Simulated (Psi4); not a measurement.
# What PBE and B3LYP cost for C2H2N2

C2H2N2 (SMILES N#CC=N) has 6 atoms, and is taken here as neutral and with spin multiplicity 3, which need not be its ground state. A run at the B3LYP/6-311+G** level (100 basis functions) needed 26 s in Psi4, on 1 thread of an Intel Xeon 6975P-C (Granite Rapids). Every run below took under five minutes.

Neighbour distances: C–N 1.14 to 1.26 Å, C–C 1.43 Å, N–H 1.02 Å, C–H 1.10 Å. Single points, computed with Psi4 1.11. Settings: 6-311+G** (100 functions); unrestricted.

| Method | Energy (hartree) | Dipole (D) | Wall time | Hardware | Notes |
| --- | --- | --- | --- | --- | --- |
| PBE | −186.55939 | 5.28 | 35 s | 1 thread, Intel Xeon Platinum 8488C (Sapphire Rapids) |  |
| SVWN5 | −185.18679 | 5.23 | 26 s | 1 thread, Intel Xeon Platinum 8488C (Sapphire Rapids) | also forces |
| TPSS | −186.81087 | 5.46 | 1.9 min | 1 thread, Intel Xeon Platinum 8488C (Sapphire Rapids) | also forces |
| r²SCAN | −186.67639 | 5.63 | 2.2 min | 1 thread, Intel Xeon Platinum 8488C (Sapphire Rapids) | also forces |
| B3LYP | −186.78203 | 5.67 | 26 s | 1 thread, Intel Xeon 6975P-C (Granite Rapids) |  |
| PBE0 | −186.55804 | 5.71 | 32 s | 1 thread, Intel Xeon 6975P-C (Granite Rapids) | also forces |

With matching settings and hardware, TPSS took about 4.4 times as long as SVWN5. No ratio to SVWN5 is drawn for r²SCAN, B3LYP or PBE0, since the runs differ in hardware or settings.

The B3LYP run was launched with `psi4 -i calc.in -o calc.out -n 1`.

Each time is the wall time of a single run on a shared host, where other jobs can slow it. The results hold for the settings shown, and need not be converged.
